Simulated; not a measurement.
# Timings for C3H10OSi: BLYP, CCSD(T) and more

C3H10OSi (SMILES COC(C)[SiH3]) has 15 atoms, and is taken here as neutral and with spin multiplicity 1. A run at the CCSD(T)/def2-TZVPP level (306 basis functions) finished in 17 min, on 4 threads of an Arm Neoverse V1.

Neighbour distances include: Si–C 1.91 Å, C–O 1.40 to 1.42 Å, C–C 1.52 Å, Si–H 1.49 Å. Single points, run with an electronic-structure code. Hardware for each run: 4 threads of an Arm Neoverse V1.

| Method | Basis | Energy (hartree) | Correlation energy (hartree) | HOMO–LUMO gap (eV) | Dipole (D) | Wall time | Notes |
| --- | --- | --- | --- | --- | --- | --- | --- |
| BLYP-D4 | def2-TZVPP (306 functions) | −485.04018 | – | 5.46 | – | 2.9 s |  |
| revPBE-D4 | def2-TZVPP (306 functions) | −485.01912 | – | 5.51 | – | 2.9 s |  |
| B97M-V | def2-TZVPP (306 functions) | −485.01585 | – | 6.02 | – | 13 s |  |
| r²SCAN-D4 | def2-TZVPP (306 functions) | −484.97101 | – | 6.17 | 1.10 | 7.0 s | also forces |
| BHLYP-D4 | def2-TZVPP (306 functions) | −485.00794 | – | 9.83 | – | 4.3 s |  |
| HSE06-D4 | def2-TZVPP (306 functions) | −484.74683 | – | 6.92 | – | 4.4 s |  |
| PBE0-D4 | def2-TZVPP (306 functions) | −484.76546 | – | 7.70 | – | 4.2 s |  |
| PBE-QIDH | def2-TZVPP (306 functions) | −484.64634 | – | – | – | 8.5 s | 9 frozen orbitals |
| MP2 | def2-QZVPP (598 functions) | −484.25624 | −0.95751 | – | – | 46 s | 9 frozen orbitals |
| RPA@PBE | def2-TZVPP (306 functions) | −484.74635 | −1.52739 | – | – | 8.5 s | 9 frozen orbitals |
| CCSD(T) | def2-TZVPP (306 functions) | −484.27062 | −0.99028 | – | – | 17 min | 9 frozen orbitals |

With matching settings and hardware, PBE-QIDH/def2-TZVPP took about 3.0 times as long as BLYP-D4/def2-TZVPP, RPA@PBE/def2-TZVPP about 3.0 times and CCSD(T)/def2-TZVPP about 360 times. No ratio to BLYP-D4/def2-TZVPP is drawn for r²SCAN-D4/def2-TZVPP or MP2/def2-QZVPP, since the runs differ in settings.

The CCSD(T)/def2-TZVPP run was launched with `dft run in.yaml --threads 4 --pin off --events-out ev --progress --plain --max-ram 10444MiB`.

Each time is the wall time of a single run on a host shared with other jobs, which makes it rough. The times of the program are those of a development build of December 2026. Unless noted, its times include a search for a lower state from other starts. Results belong to these settings; their convergence is not shown here.
